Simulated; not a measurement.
# How long does CCSD(T) take for C3H6O2SeSi?

C3H6O2SeSi (SMILES O=CC1O[SiH2]C[Se]1) has 13 atoms, and is taken here as neutral and with spin multiplicity 1. A run at the CCSD(T)/def2-SVP level (150 basis functions) needed 46 s, on 4 threads of an Arm Neoverse V1.

Neighbour distances include: C–Se 1.98 to 2.04 Å, Si–O 1.70 Å, Si–C 1.90 Å, C–O 1.21 to 1.37 Å. Single points, computed with an electronic-structure code. Hardware for each run: 4 threads of an Arm Neoverse V1.

| Method | Basis | Energy (hartree) | Correlation energy (hartree) | Wall time | Notes |
| --- | --- | --- | --- | --- | --- |
| MP2 | def2-TZVPP (329 functions) | −2957.08705 | −1.34675 | 12 s | 19 frozen orbitals |
| CCSD(T) | def2-SVP (150 functions) | −2956.19710 | −1.17775 | 46 s | 19 frozen orbitals |

No ratio is drawn from the two times, since the runs differ in settings.

Another geometry was used too. Neighbour distances include: C–Se 1.95 to 2.05 Å, Si–O 1.65 Å, Si–C 1.93 Å, C–O 1.21 to 1.34 Å. Single point, run with an electronic-structure code. Settings: def2-SVP (150 functions); no search from other starts. r²SCAN-D4 took 2.5 s on 4 threads of an Arm Neoverse V1. Result: energy −2958.67709 hartree.

The CCSD(T)/def2-SVP run was launched with `dft run input.yaml --threads 4 --pin off --max-ram 7830MiB --events-out events.jsonl --progress --plain --runs-dir runs`.

Each time is the wall time of a single run on a host shared with other jobs, which makes it rough. The program was a development build of December 2026, and later builds may differ in speed. Unless noted, its times include a search for a lower state from other starts. The results hold for the settings shown, and need not be converged.
